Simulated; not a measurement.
# How long does B3LYP take for HfBr3F?

HfBr3F has 5 atoms, and is taken here with a charge of −1 and with spin multiplicity 2. A run at the B3LYP/def2-TZVPD level (254 basis functions) finished in 6.9 min, on 4 threads of an Arm Neoverse V1. Every run below took under ten minutes.

Neighbour distances: Hf–Br 2.48 Å, Hf–F 1.88 Å. Single point, run with an electronic-structure code. Settings: def2-TZVPD (254 functions); unrestricted; core potential. B3LYP took 6.9 min on 4 threads of an Arm Neoverse V1. Result: energy −7870.82735 hartree.

Another geometry was used too. Neighbour distances: Hf–Br 2.48 Å, Hf–F 1.89 Å. Single point, run with an electronic-structure code. Settings: def2-TZVPD (254 functions); unrestricted; no search from other starts; core potential. PBE0 took 61 s on 2 threads of an Arm Neoverse V1. Result: energy −7869.73113 hartree.

The B3LYP run was launched with `dft run in.yaml --threads 4 --pin off --events-out ev --progress --plain --max-ram 11315MiB`.

Times are wall-clock times, each measured once on a shared host, where other jobs can slow it. The times of the program are those of a development build of December 2026. Unless noted, its times include a search for a lower state from other starts. The results hold for the settings shown, and need not be converged.
